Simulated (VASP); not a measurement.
# Timings for ScF3: PBE, r²SCAN and more

The system is a crystal of composition ScF3. A run at the r²SCAN level (4 atoms, 6×6×5 k mesh) needed 5.0 min in VASP, with 1 MPI rank on an AMD EPYC 9R14 (Zen 4).

Cell: 4 atoms, space group C2, edges of 3.870, 3.870 and 4.073 Å, angles of 104.5°, 104.5° and 106.7°, 13.26 Å³ per atom. Single points with forces and stress, computed with VASP 6.6.1. Settings: plane waves to 520 eV with PAW (F, Sc_sv); no spin polarisation.
- PBE (8×8×7 mesh): 1.8 min with 1 MPI rank on an Intel Xeon 6975P-C (Granite Rapids); gap 5.27 eV, pressure 4.8 GPa, largest force 0.070 eV/Å
- PBEsol (1×2×2 mesh): 6.5 s with 1 MPI rank on an Intel Xeon Platinum 8559C (Emerald Rapids); gap 5.20 eV, pressure 3.5 GPa, largest force 1.650 eV/Å
- r²SCAN (6×6×5 mesh; symmetry off): 5.0 min with 1 MPI rank on an AMD EPYC 9R14 (Zen 4); gap 5.94 eV, pressure 2.0 GPa, largest force 0.036 eV/Å

No ratio to PBE is drawn for r²SCAN, since the runs differ in hardware and settings.

The r²SCAN run was launched with `mpirun -np 1 vasp_std > vasp.out`.

Times are wall-clock times, each measured once on a host shared with other jobs, which makes it rough. Gaps are read on the k mesh, which can miss the band edges. The 1×2×2 mesh is coarse, and a denser one would cost more. The results hold for the settings shown, and need not be converged.
